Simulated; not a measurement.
# The cost of calculations on AlSiH5O2

AlSiH5O2 (SMILES O=[SiH][OH+][AlH3-]) has 9 atoms, and is taken here as neutral and with spin multiplicity 1. A run at the r²SCAN-D4/def2-SVP level (89 basis functions) took 4.2 s, on 1 thread of an Arm Neoverse N1. Every run below took under ten seconds.

Neighbour distances include: Si–O 1.50 to 1.66 Å, Al–O 1.94 Å, Si–H 1.44 Å, Al–H 1.57 to 1.59 Å. Single points, computed with an electronic-structure code. Each one ran with 1 thread of an Arm Neoverse N1.

| Method | Basis | Energy (hartree) | Wall time | Notes |
| --- | --- | --- | --- | --- |
| r²SCAN-D4 | def2-SVP (89 functions) | −684.97837 | 4.2 s | no search from other starts |
| HF | STO-3G (33 functions) | −675.15397 | 0.30 s |  |

No ratio is drawn from the two times, since the runs differ in settings.

The r²SCAN-D4/def2-SVP run was launched with `dft run input.yaml --threads 1 --pin off --max-ram 2610MiB --events-out events.jsonl --progress --plain --runs-dir runs`.

Times are wall-clock times, each measured once on a shared host, where other jobs can slow it. The times of the program are those of a development build of December 2026. Unless noted, its times include a search for a lower state from other starts. The results hold for the settings shown, and need not be converged.
